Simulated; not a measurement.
# What PBE and PBE0 cost for C9H21NbO3S

C9H21NbO3S has 35 atoms, and is taken here with a charge of −1 and with spin multiplicity 2. A run at the PBE0-D4/def2-TZVP level (575 basis functions) needed 12 s, on one NVIDIA H100 GPU and 2 threads of an AMD EPYC 7R13 (Zen 3).

Neighbour distances include: Nb–S 2.19 Å, Nb–O 1.89 Å, C–O 1.43 Å, C–C 1.53 Å. Single points, computed with an electronic-structure code. Settings: def2-TZVP (575 functions); unrestricted; no search from other starts; density fitting; core potential. Each one ran with one NVIDIA H100 GPU and 2 threads of an AMD EPYC 7R13 (Zen 3).
- PBE-D4 (started from an earlier run): 8.5 s; energy −1036.07056 hartree
- PBE0-D4: 12 s; energy −1036.11535 hartree
- r²SCAN0-D4 (started from an earlier run): 13 s; energy −1036.48606 hartree

No ratio to PBE-D4 is drawn for PBE0-D4 or r²SCAN0-D4, because of different settings or a start from an earlier run. The highest filled level lies above zero in at least one run, where the extra charge is then held only by the finite basis.

The PBE0-D4 run was launched with `dft run in.yaml --threads 2 --pin off --events-out ev --progress --plain --max-ram 22528MiB --backend cuda --devices 0, --max-vram 18GiB`.

Times are wall-clock times, each measured once on a host shared with other jobs, which makes it rough. Other jobs may have used the GPU too. The program was a development build of December 2026, and later builds may differ in speed. The results hold for the settings shown, and need not be converged.
